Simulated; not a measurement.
# How long does PBE0 take for C12H8F6IP?

C12H8F6IP has 28 atoms, and is taken here with a charge of −1 and with spin multiplicity 2. A run at the PBE0-D4/def2-TZVP level (693 basis functions) needed 15 s, on one NVIDIA H100 GPU and 2 threads of an AMD EPYC 7R13 (Zen 3). Every run below took under a minute.

Neighbour distances include: C–I 2.12 Å, P–F 1.58 to 1.62 Å, C–F 1.37 Å, C–C 1.39 to 1.49 Å. No bond of normal length joins PF5 and C12H8FI, which come within 2.46 Å. Single points, run with an electronic-structure code. Settings: def2-TZVP (693 functions); unrestricted; no search from other starts; density fitting; core potential. Each run used one NVIDIA H100 GPU and 2 threads of an AMD EPYC 7R13 (Zen 3).

| Method | Energy (hartree) | Wall time | Notes |
| --- | --- | --- | --- |
| PBE-D4 | −1699.55537 | 15 s | started from an earlier run |
| LC-ωPBE | −1700.05912 | 15 s | started from an earlier run |
| PBE0-D4 | −1699.61768 | 15 s |  |

No ratio to PBE-D4 is drawn for LC-ωPBE or PBE0-D4, because of different settings or a start from an earlier run. The highest filled level lies above zero in at least one run, where the extra charge is then held only by the finite basis.

The PBE0-D4 run was launched with `dft run in.yaml --threads 2 --pin off --events-out ev --progress --plain --max-ram 32768MiB --backend cuda --devices 0, --max-vram 18GiB`.

Each time is the wall time of a single run on a host shared with other jobs, which makes it rough. Other jobs may have used the GPU too. The program was a development build of December 2026, and later builds may differ in speed. The results hold for the settings shown, and need not be converged.
